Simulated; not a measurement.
# What HF and r²SCAN cost for Si3H4F

Si3H4F (SMILES F[Si][SiH2][SiH2]) has 8 atoms, and is taken here as neutral and with spin multiplicity 2. A run at the r²SCAN-D4/def2-SVP level (88 basis functions) needed 3.9 s, on 2 threads of an Intel Xeon Platinum 8259CL (Cascade Lake). Every run below took under ten seconds.

Neighbour distances: Si–Si 2.28 to 2.30 Å, Si–F 1.66 Å, Si–H 1.47 to 1.49 Å. Single points, run with an electronic-structure code. Settings: unrestricted. Each run used 2 threads of an Intel Xeon Platinum 8259CL (Cascade Lake).
- r²SCAN-D4 (def2-SVP, 88 functions; no search from other starts): 3.9 s; energy −970.19174 hartree
- HF (STO-3G, 36 functions): 0.83 s; energy −957.10165 hartree

No cost ratio is given, since the runs differ in settings.

The r²SCAN-D4/def2-SVP run was launched with `dft run input.yaml --threads 2 --pin off --max-ram 4350MiB --events-out events.jsonl --progress --plain --runs-dir runs`.

Each time is the wall time of a single run on a host shared with other jobs, which makes it rough. The program was a development build of December 2026, and later builds may differ in speed. Unless noted, its times include a search for a lower state from other starts. Results belong to these settings; their convergence is not shown here.
